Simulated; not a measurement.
Timings for ZnSiHOF: HF and r²SCAN

ZnSiHOF (SMILES O=[SiH][Zn][F]) has 5 atoms, and is taken here as neutral and with spin multiplicity 1. A run at the r²SCAN-D4/def2-SVP level (82 basis functions) needed 3.9 s, on 1 thread of an Arm Neoverse N1.

Neighbour distances: Zn–Si 2.35 Å, Zn–F 1.75 Å, Si–O 1.50 Å, Si–H 1.47 Å. Single points, computed with an electronic-structure code. Each run used 1 thread of an Arm Neoverse N1.

Method     Basis                    Energy (hartree)  Wall time  Notes
r²SCAN-D4  def2-SVP (82 functions)  −2243.94754       3.9 s      no search from other starts
HF         STO-3G (38 functions)    −2215.27386       3.3 s

No cost ratio is given, since the runs differ in settings.

The r²SCAN-D4/def2-SVP run was launched with:
    dft run input.yaml --threads 1 --pin off --max-ram 2610MiB --events-out events.jsonl --progress --plain --runs-dir runs

Times are wall-clock times, each measured once on a shared host, where other jobs can slow it. The times of the program are those of a development build of December 2026. Unless noted, its times include a search for a lower state from other starts. Results belong to these settings; their convergence is not shown here.
